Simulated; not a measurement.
# ScWSe2O2: results and run times by method

The system is a crystal of composition ScWSe2O2. A run at the r²SCAN level (6 atoms, 8×8×8 k mesh) needed 55 s, on 1 thread of an AMD EPYC 9R14 (Zen 4). Every run below took under five minutes.

Cell: 6 atoms, space group Fmm2, edges of 5.732, 5.638 and 5.290 Å, angles of 63.2°, 61.4° and 55.4°, 19.95 Å³ per atom. Single points with forces and stress, run with an electronic-structure code. Settings: an 8×8×8 k mesh; no spin polarisation. Hardware for each run: 1 thread of an AMD EPYC 9R14 (Zen 4).

| Method | Basis | Gap (eV) | Pressure (GPa) | Largest force (eV/Å) | Wall time | Notes |
| --- | --- | --- | --- | --- | --- | --- |
| PBE | PAW, 420 eV | none | 0.0 | 0.007 | 2.5 min | also bands on a path, DOS, Bader charges, populations and fields on a grid |
| r²SCAN | PAW, 500 eV | none | −2.4 | 0.381 | 55 s |  |

No ratio is drawn from the two times, since the runs differ in settings.

The r²SCAN run was launched with `dft run input.yaml --threads 1 --pin off --max-ram 2560MiB --backend cpu --events-out ev --progress --plain --runs-dir out`.

Each time is the wall time of a single run on a shared host, where other jobs can slow it. The program was a development build of December 2026, and later builds may differ in speed. The results hold for the settings shown, and need not be converged.
